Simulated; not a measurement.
# CH2FLiS2: results and run times by method

CH2FLiS2 has 7 atoms, and is taken here as neutral and with spin multiplicity 1. A run at the r²SCAN-D4/def2-SVP level (83 basis functions) took 1.5 s, on 2 threads of an Arm Neoverse V1.

Neighbour distances include: S–F 1.76 Å, C–S 1.80 to 1.81 Å, Li–S 2.25 Å, Li–F 1.80 Å. Single points, computed with an electronic-structure code. Each one ran with 2 threads of an Arm Neoverse V1.

| Method | Basis | Energy (hartree) | Wall time | Notes |
| --- | --- | --- | --- | --- |
| r²SCAN-D4 | def2-SVP (83 functions) | −942.58977 | 1.5 s | no search from other starts |
| HF | STO-3G (35 functions) | −930.34681 | 0.14 s |  |

No cost ratio is given, since the runs differ in settings.

The r²SCAN-D4/def2-SVP run was launched with `dft run input.yaml --threads 2 --pin off --max-ram 4350MiB --events-out events.jsonl --progress --plain --runs-dir runs`.

Times are wall-clock times, each measured once on a host shared with other jobs, which makes it rough. The times of the program are those of a development build of December 2026. Unless noted, its times include a search for a lower state from other starts. The results hold for the settings shown, and need not be converged.
